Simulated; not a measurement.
# GaAlSiH4F: results and run times by method

GaAlSiH4F has 8 atoms, and is taken here with a charge of +1 and with spin multiplicity 1. A run at the r²SCAN-D4/def2-SVP level (102 basis functions) finished in 2.4 s, on 2 threads of an Arm Neoverse V2. Every run below took under ten seconds.

Neighbour distances include: Al–Si 2.71 Å, Si–F 1.74 Å, Al–F 1.88 Å, Si–H 1.49 Å. No bond of normal length joins AlSiH4F and Ga, which come within 2.52 Å. Single points, run with an electronic-structure code. Hardware for each run: 2 threads of an Arm Neoverse V2.
- r²SCAN-D4 (def2-SVP, 102 functions; no search from other starts): 2.4 s; energy −2558.14999 hartree, HOMO–LUMO gap 2.61 eV
- HF (STO-3G, 45 functions): 0.99 s; energy −2525.60309 hartree

No cost ratio is given, since the runs differ in settings.

The r²SCAN-D4/def2-SVP run was launched with `dft run input.yaml --threads 2 --pin off --max-ram 4350MiB --events-out events.jsonl --progress --plain --runs-dir runs`.

Times are wall-clock times, each measured once on a host shared with other jobs, which makes it rough. The program was a development build of December 2026, and later builds may differ in speed. Unless noted, its times include a search for a lower state from other starts. The results hold for the settings shown, and need not be converged.
